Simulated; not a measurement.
CH7AlBN at 2 levels of theory: results, times and hardware

CH7AlBN has 11 atoms, and is taken here with a charge of +1 and with spin multiplicity 2. A run at the r²SCAN-D4/def2-SVP level (95 basis functions) finished in 3.6 s, on 2 threads of an Arm Neoverse V1. Every run below took under ten seconds.

Neighbour distances include: Al–C 2.15 Å, C–N 1.38 Å, B–N 1.41 Å, Al–H 1.53 to 1.54 Å. Single points, computed with an electronic-structure code. Settings: unrestricted. Hardware for each run: 2 threads of an Arm Neoverse V1.

Method     Basis                    Energy (hartree)  Wall time  Notes
r²SCAN-D4  def2-SVP (95 functions)  −363.75949        3.6 s      no search from other starts
HF         STO-3G (31 functions)    −358.41854        0.18 s

No ratio is drawn from the two times, since the runs differ in settings.

The r²SCAN-D4/def2-SVP run was launched with:
    dft run input.yaml --threads 2 --pin off --max-ram 4350MiB --events-out events.jsonl --progress --plain --runs-dir runs

Each time is the wall time of a single run on a shared host, where other jobs can slow it. The times of the program are those of a development build of December 2026. Unless noted, its times include a search for a lower state from other starts. Results belong to these settings; their convergence is not shown here.
